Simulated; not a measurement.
# The cost of calculations on PtAgP

The system is a crystal of composition PtAgP. A relaxation of cell and atoms at the r²SCAN+rVV10 level (6 atoms, 8×8×8 k mesh) needed 3.2 min, on 2 threads of an Arm Neoverse V2.

Starting cell: 6 atoms, space group R-3m, edges of 7.848 Å, angles of 28.5°, 16.24 Å³ per atom. Relaxation of cell and atoms, computed with an electronic-structure code. Settings: plane waves to 500 eV with PAW; an 8×8×8 k mesh; no spin polarisation. r²SCAN+rVV10 took 3.2 min on 2 threads of an Arm Neoverse V2. Result: relaxed volume 16.89 Å³/atom, no gap.

Starting cell: 6 atoms, space group R-3m, edges of 7.580 Å, angles of 33.1°, 19.24 Å³ per atom. Relaxation of cell and atoms, run with an electronic-structure code. Settings: plane waves to 420 eV with PAW; a 6×6×6 k mesh; no spin polarisation. PBEsol took 71 s on 2 threads of an Arm Neoverse V2. Result: relaxed volume 16.24 Å³/atom, no gap.

The r²SCAN+rVV10 run was launched with `dft run input.yaml --threads 2 --pin off --max-ram 2211MiB --backend cpu --events-out ev --progress --plain --runs-dir out`.

Times are wall-clock times, each measured once on a shared host, where other jobs can slow it. The program was a development build of December 2026, and later builds may differ in speed. Results belong to these settings; their convergence is not shown here.
